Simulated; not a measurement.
# What PBE and full CI cost for PH3F

PH3F has 5 atoms, and is taken here with a charge of +2 and with spin multiplicity 2. A run at the full CI/STO-3G level (17 basis functions) finished in 1.4 s, on 1 thread of an Intel Xeon Platinum 8559C (Emerald Rapids).

Neighbour distances: P–F 1.56 Å, P–H 1.38 Å. Single points, computed with an electronic-structure code. Settings: STO-3G (17 functions); unrestricted. Each one ran with 1 thread of an Intel Xeon Platinum 8559C (Emerald Rapids).

| Method | Energy (hartree) | Correlation energy (hartree) | Wall time | Notes |
| --- | --- | --- | --- | --- |
| PBE | −436.43603 | – | 6.3 s |  |
| revPBE | −436.61649 | – | 6.3 s |  |
| r²SCAN | −436.66061 | – | 24 s |  |
| HF | −435.80675 | – | 0.32 s |  |
| B3LYP | −436.69968 | – | 13 s |  |
| HSE06 | −436.49149 | – | 14 s |  |
| PBE0 | −436.50140 | – | 9.9 s |  |
| B2PLYP | −436.45465 | – | 18 s | 6 frozen orbitals |
| MP2 | −435.85355 | −0.04680 | 0.48 s | 6 frozen orbitals |
| RPA@PBE | −435.93721 | −0.17903 | 9.3 s | 6 frozen orbitals |
| CCSD(T) | −435.87780 | −0.07105 | 0.54 s | 6 frozen orbitals |
| CCSDT | −435.87829 | −0.07154 | 0.92 s | 6 frozen orbitals |
| CCSDT(Q) | −435.87832 | −0.07157 | 1.1 s | 6 frozen orbitals |
| CCSDTQ | −435.87833 | −0.07158 | 31 s | 6 frozen orbitals |
| full CI | −435.87833 | – | 1.4 s | 6 frozen orbitals |

No ratio to PBE is drawn for the higher levels, because of different settings or searches for a lower state. CCSDTQ lies 0.53 millihartree below CCSD(T). The T1 diagnostic reaches 0.050, so coupled cluster is less dependable here than usual.

The full CI run was launched with `dft run molecule.yaml --threads 1 --pin off --max-ram 2610MiB --events-out events.jsonl --progress --plain --runs-dir runs`.

Times are wall-clock times, each measured once on a shared host, where other jobs can slow it. The times of the program are those of a development build of December 2026. Unless noted, its times include a search for a lower state from other starts. The results hold for the settings shown, and need not be converged.
